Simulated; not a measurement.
Timings for Hf28O54Cl4: PBE, HSE06 and more

The system is a slab of composition Hf28O54Cl4. A run at the HSE06-D3(BJ) level (86 atoms, 1×1×1 k mesh) took 20 s, on one NVIDIA H100 GPU and 4 threads of an AMD EPYC 7R13 (Zen 3).

Cell: 86 atoms, edges of 10.776, 10.776 and 22.832 Å, angles of 90°, 90° and 60°. Single points, run with an electronic-structure code. Settings: a 1×1×1 k mesh; no spin polarisation. Each run used one NVIDIA H100 GPU and 4 threads of an AMD EPYC 7R13 (Zen 3).

Method        Basis        Gap (eV)  Largest force (eV/Å)  Wall time  Notes
PBE           PAW, 420 eV  4.20      0.742                 2.5 s      also forces
RPBE          PAW, 420 eV  4.29      0.851                 2.5 s      also forces
r²SCAN        PAW, 500 eV  4.65      0.846                 3.9 s      also forces
HSE06-D3(BJ)  PAW, 420 eV  5.75      –                     20 s

No ratio to PBE is drawn for r²SCAN or HSE06-D3(BJ), since the runs differ in settings. From PBE to HSE06-D3(BJ) the gap goes from 4.20 to 5.75 eV. The forces show that the atoms are well away from equilibrium.

Times are wall-clock times, each measured once on a shared host, where other jobs can slow it. Other jobs may have used the GPU too. The times of the program are those of a development build of December 2026. Gaps lie between the cell's highest filled and lowest empty level on the k mesh. Results belong to these settings; their convergence is not shown here.
